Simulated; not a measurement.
# SiO2: results and run times by method

The system is a periodic cell of composition SiO2. A run at the HSE06 level (72 atoms, 1×1×1 shifted k mesh) needed 18 s, on one NVIDIA GB300 GPU and 8 threads of an Arm Neoverse V2.

Cell: 72 atoms, space group P1, edges of 8.389, 8.389 and 7.883 Å, angles of 90°, 7.70 Å³ per atom. Single points with forces, populations and analysis of states, computed with an electronic-structure code. Settings: plane waves to 420 eV with PAW; a 1×1×1 shifted k mesh; no spin polarisation; symmetry off. Each run used one NVIDIA GB300 GPU and 8 threads of an Arm Neoverse V2.

| Method | Gap (eV) | Largest force (eV/Å) | Wall time |
| --- | --- | --- | --- |
| PBE | 2.13 | 61.432 | 3.5 s |
| HSE06 | 3.90 | 61.744 | 18 s |

No cost ratio is given, because of a GPU on a shared host. From PBE to HSE06 the gap goes from 2.13 to 3.90 eV. The forces show that the atoms are well away from equilibrium.

Times are wall-clock times, each measured once on a shared host, where other jobs can slow it. Other jobs may have used the GPU too. The program was a development build of December 2026, and later builds may differ in speed. Gaps are read on the k mesh, which can miss the band edges. The 1×1×1 mesh is coarse, and a denser one would cost more. Results belong to these settings; their convergence is not shown here.
